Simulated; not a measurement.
# Timings for CH2FOSi: r²SCAN, MP2 and more

CH2FOSi (SMILES [CH2][Si](=O)F) has 6 atoms, and is taken here as neutral and with spin multiplicity 2. A run at the MP2/def2-TZVPP level (163 basis functions) took 9.6 s, on 1 thread of an Arm Neoverse V1. Every run below took under a minute.

Neighbour distances: Si–F 1.60 Å, Si–O 1.53 Å, Si–C 1.82 Å, C–H 1.09 Å. Single points, run with an electronic-structure code. Settings: unrestricted. Each run used 1 thread of an Arm Neoverse V1.

| Method | Basis | Energy (hartree) | Correlation energy (hartree) | Dipole (D) | Wall time | Notes |
| --- | --- | --- | --- | --- | --- | --- |
| PBE0 | def2-TZVPD (178 functions) | −503.64900 | – | 4.38 | 10 s | also forces |
| MP2 | def2-TZVPP (163 functions) | −503.14576 | −0.73550 | – | 9.6 s | 8 frozen orbitals |
| CCSD(T) | def2-SVP (70 functions) | −502.62880 | −0.60820 | – | 11 s | 8 frozen orbitals |

No ratio to PBE0/def2-TZVPD is drawn for MP2/def2-TZVPP or CCSD(T)/def2-SVP, since the runs differ in settings.

Another geometry was used too. Neighbour distances: Si–F 1.60 Å, Si–O 1.50 Å, Si–C 1.83 Å, C–H 1.08 Å. Single point, run with an electronic-structure code. Settings: def2-SVP (70 functions); unrestricted; no search from other starts. r²SCAN-D4 took 3.3 s on 1 thread of an Arm Neoverse V1. Result: energy −503.48878 hartree.

The MP2/def2-TZVPP run was launched with `dft run input.yaml --threads 1 --pin off --max-ram 2610MiB --events-out events.jsonl --progress --plain --runs-dir runs`.

Each time is the wall time of a single run on a host shared with other jobs, which makes it rough. The program was a development build of December 2026, and later builds may differ in speed. Unless noted, its times include a search for a lower state from other starts. Results belong to these settings; their convergence is not shown here.
